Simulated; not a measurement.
# Timings for CH7BGeSe: PBE, CCSD(T) and more

CH7BGeSe has 11 atoms, and is taken here as neutral and with spin multiplicity 1. A run at the CCSD(T)/def2-TZVPP level (256 basis functions) finished in 1.8 min, on 4 threads of an AMD EPYC 9R45 (Zen 5). Every run below took under five minutes.

Neighbour distances include: Ge–Se 2.52 Å, B–Se 2.17 Å, Ge–C 1.95 Å, B–Ge 2.02 Å. Single points, run with an electronic-structure code. Each one ran with 4 threads of an AMD EPYC 9R45 (Zen 5).

| Method | Basis | Energy (hartree) | Correlation energy (hartree) | HOMO–LUMO gap (eV) | Dipole (D) | Wall time | Notes |
| --- | --- | --- | --- | --- | --- | --- | --- |
| PBE-D4 | def2-TZVPP (256 functions) | −4544.98591 | – | 4.25 | 2.38 | 1.3 s | also forces |
| r²SCAN-D4 | def2-TZVPP (256 functions) | −4545.69837 | – | 4.66 | 2.42 | 2.3 s | also forces |
| PBE0-D4 | def2-TZVPP (256 functions) | −4545.13383 | – | 6.03 | – | 1.6 s |  |
| ωB97M-V | def2-TZVPP (256 functions) | −4545.45405 | – | 9.82 | 2.47 | 6.0 s | also forces |
| ωB97X-V | def2-TZVPP (256 functions) | −4545.32962 | – | 10.11 | – | 3.8 s |  |
| B2PLYP | def2-TZVPP (256 functions) | −4544.93834 | – | – | – | 3.3 s | 20 frozen orbitals |
| MP2 | def2-QZVPP (502 functions) | −4543.37458 | −1.42413 | – | – | 15 s | 20 frozen orbitals |
| CCSD(T) | def2-TZVPP (256 functions) | −4542.76688 | −0.90837 | – | – | 1.8 min | 20 frozen orbitals |

On like hardware and at like settings, r²SCAN-D4/def2-TZVPP took about 1.8 times as long as PBE-D4/def2-TZVPP, and ωB97M-V/def2-TZVPP about 4.6 times. No ratio to PBE-D4/def2-TZVPP is drawn for the other higher levels, since the runs differ in settings.

The CCSD(T)/def2-TZVPP run was launched with `dft run in.yaml --threads 4 --pin off --events-out ev --progress --plain --max-ram 10444MiB`.

Times are wall-clock times, each measured once on a shared host, where other jobs can slow it. The program was a development build of December 2026, and later builds may differ in speed. Unless noted, its times include a search for a lower state from other starts. Results belong to these settings; their convergence is not shown here.
